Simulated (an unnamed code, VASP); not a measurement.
# What r²SCAN cost for BaH2

The system is a crystal of composition BaH2. A relaxation of cell and atoms at the r²SCAN+rVV10 level (6 atoms, 6×6×6 k mesh) finished in 35 min in VASP, with 1 MPI rank on an AMD EPYC (Zen 5).

Starting cell: 6 atoms, space group I-42d, edges of 5.137 Å, angles of 99.9°, 99.9° and 131.1°, 15.50 Å³ per atom. Relaxation of cell and atoms, run with VASP 6.6.1. Settings: plane waves to 550 eV with PAW (Ba_sv, H); a 6×6×6 k mesh; no spin polarisation. r²SCAN+rVV10 took 35 min with 1 MPI rank on an AMD EPYC (Zen 5). Result: relaxed volume 16.68 Å³/atom, gap 2.90 eV.

The time of r²SCAN+rVV10 includes a first relaxation with PBE, which took 4.0 min.

Starting cell: 6 atoms, edges of 4.960, 5.008 and 5.192 Å, angles of 100.3°, 100° and 129.7°, 15.06 Å³ per atom. Relaxation of cell and atoms, run with the unnamed code. Settings: plane waves to 420 eV with PAW; a 6×6×6 k mesh; no spin polarisation. PBEsol result: relaxed volume 15.40 Å³/atom, gap 1.74 eV.

Each step of the r²SCAN+rVV10 run was launched with `mpirun -np 1 vasp_std > vasp.out`.

Times are wall-clock times, each measured once on a shared host, where other jobs can slow it. The unnamed code was a development build of December 2026. Gaps are read on the k mesh, which can miss the band edges. The results hold for the settings shown, and need not be converged.
